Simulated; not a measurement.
CoBr2: results and run times by method

CoBr2 has 3 atoms, and is taken here with a charge of +1 and with spin multiplicity 1. A run at the PBE0-D4/def2-TZVP level (141 basis functions) finished in 9.0 s, on 4 threads of an Arm Neoverse V1, building on an earlier run. Every run below took under ten seconds.

Neighbour distances: Co–Br 2.22 Å. Single points, run with an electronic-structure code. Settings: def2-TZVP (141 functions); no search from other starts; started from an earlier run. Each run used 4 threads of an Arm Neoverse V1.

Method   Energy (hartree)  HOMO–LUMO gap (eV)  Wall time
PBE-D4   −6529.79092       –                   6.5 s
PBE0-D4  −6529.90712       3.03                9.0 s

No cost ratio is given, because of a start from an earlier run.

The PBE0-D4 run was launched with:
    dft run in.yaml --threads 4 --pin off --events-out ev --progress --plain --max-ram 3916MiB

Each time is the wall time of a single run on a shared host, where other jobs can slow it. The times of the program are those of a development build of December 2026. Results belong to these settings; their convergence is not shown here.
